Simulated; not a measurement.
The cost of calculations on C8H8S

C8H8S (SMILES c1ccc(C2CS2)cc1) has 17 atoms, and is taken here as neutral and with spin multiplicity 1. A geometry optimisation at the PBE0-D4/def2-TZVP level (333 basis functions) needed 48 s, on 4 threads of an AMD EPYC 9R45 (Zen 5).

Neighbour distances at the start: C–S 1.82 to 1.85 Å, C–C 1.40 to 1.50 Å, C–H 1.10 to 1.11 Å. Geometry optimisations, computed with an electronic-structure code.

Method   Basis                      Energy (hartree)  Dipole (D)  Wall time  Hardware
PBE-D4   def2-SVP (170 functions)   −706.93865        1.59        23 s       4 threads, Arm Neoverse V2
HF       6-31G* (155 functions)     −705.09519        2.29        25 s       4 threads, Arm Neoverse V2
PBE0-D4  def2-TZVP (333 functions)  −707.46751        1.74        48 s       4 threads, AMD EPYC 9R45 (Zen 5)

No ratio to PBE-D4/def2-SVP is drawn for PBE0-D4/def2-TZVP, since the runs differ in hardware and settings.

The PBE0-D4/def2-TZVP run was launched with:
    dft run input.yaml --threads 4 --pin off --max-ram 10240MiB --backend cpu --events-out ev --progress --plain --runs-dir out

Each time is the wall time of a single run on a host shared with other jobs, which makes it rough. The times of the program are those of a development build of December 2026. Unless noted, its times include a search for a lower state from other starts. The results hold for the settings shown, and need not be converged.
